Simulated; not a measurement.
# CH5Cl2NSi at 11 levels of theory: results, times and hardware

CH5Cl2NSi (SMILES CN[SiH](Cl)Cl) has 10 atoms, and is taken here as neutral and with spin multiplicity 1. A run at the CCSD(T)/def2-TZVPP level (258 basis functions) finished in 1.7 min, on 4 threads of an Intel Xeon Platinum 8488C (Sapphire Rapids).

Neighbour distances include: Si–Cl 2.04 to 2.06 Å, Si–N 1.69 Å, C–N 1.45 Å, Si–H 1.47 Å. Single points, run with an electronic-structure code. Each one ran with 4 threads of an Intel Xeon Platinum 8488C (Sapphire Rapids).

| Method | Basis | Energy (hartree) | Correlation energy (hartree) | HOMO–LUMO gap (eV) | Dipole (D) | Wall time | Notes |
| --- | --- | --- | --- | --- | --- | --- | --- |
| LDA | def2-TZVPP (258 functions) | −1301.00225 | – | 5.52 | – | 1.2 s |  |
| revPBE-D4 | def2-TZVPP (258 functions) | −1305.73094 | – | 5.72 | – | 1.7 s |  |
| B97M-V | def2-TZVPP (258 functions) | −1305.64971 | – | 6.34 | – | 5.5 s |  |
| r²SCAN-D4 | def2-TZVPP (258 functions) | −1305.83062 | – | 6.37 | 2.47 | 3.4 s | also forces |
| BHLYP-D4 | def2-TZVPP (258 functions) | −1305.92643 | – | 10.14 | – | 3.4 s |  |
| HSE06-D4 | def2-TZVPP (258 functions) | −1305.41292 | – | 7.18 | – | 3.3 s |  |
| PBE0-D4 | def2-TZVPP (258 functions) | −1305.44072 | – | 7.96 | – | 2.9 s |  |
| PBE-QIDH | def2-TZVPP (258 functions) | −1305.17238 | – | – | – | 5.5 s | 17 frozen orbitals |
| MP2 | def2-QZVPP (474 functions) | −1304.37289 | −0.95845 | – | – | 19 s | 17 frozen orbitals |
| RPA@PBE | def2-TZVPP (258 functions) | −1304.77718 | −1.46181 | – | – | 4.4 s | 17 frozen orbitals |
| CCSD(T) | def2-TZVPP (258 functions) | −1304.35312 | −0.97820 | – | – | 1.7 min | 17 frozen orbitals |

With matching settings and hardware, PBE-QIDH/def2-TZVPP took about 4.4 times as long as LDA/def2-TZVPP, RPA@PBE/def2-TZVPP about 3.5 times and CCSD(T)/def2-TZVPP about 81 times. No ratio to LDA/def2-TZVPP is drawn for r²SCAN-D4/def2-TZVPP or MP2/def2-QZVPP, since the runs differ in settings.

The CCSD(T)/def2-TZVPP run was launched with `dft run in.yaml --threads 4 --pin off --events-out ev --progress --plain --max-ram 10444MiB`.

Times are wall-clock times, each measured once on a host shared with other jobs, which makes it rough. The times of the program are those of a development build of December 2026. Unless noted, its times include a search for a lower state from other starts. Results belong to these settings; their convergence is not shown here.
